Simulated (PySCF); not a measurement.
Timings for C5H9NO: ωB97X-D and PBE0

C5H9NO (SMILES C=CCNC(C)=O) has 16 atoms, and is taken here as neutral and with spin multiplicity 1. An NMR calculation at the PBE0/pcSseg-1 level (164 basis functions) needed 20 s in PySCF, on 1 thread of an Arm Neoverse V2. Every run below took under a minute.

Neighbour distances include: C–O 1.21 Å, C–N 1.35 to 1.45 Å, C–C 1.32 to 1.52 Å, N–H 1.01 Å. NMR calculations with field gradients, run with PySCF 2.14.0 (with in-house routines). Settings: density fitting. Each run used 1 thread of an Arm Neoverse V2.

Method   Basis                     Mean C shielding (ppm)  Mean H shielding (ppm)  HOMO–LUMO gap (eV)  Wall time  Notes
PBE0     pcSseg-1 (164 functions)  85.4                    27.79                   7.31                20 s       also fields on a grid
ωB97X-D  6-311G** (180 functions)  88.7                    28.07                   11.18               22 s       continuum solvent, acetonitrile

No cost ratio is given, since the runs differ in settings.

Times are wall-clock times, each measured once on a host shared with other jobs, which makes it rough. Results belong to these settings; their convergence is not shown here.
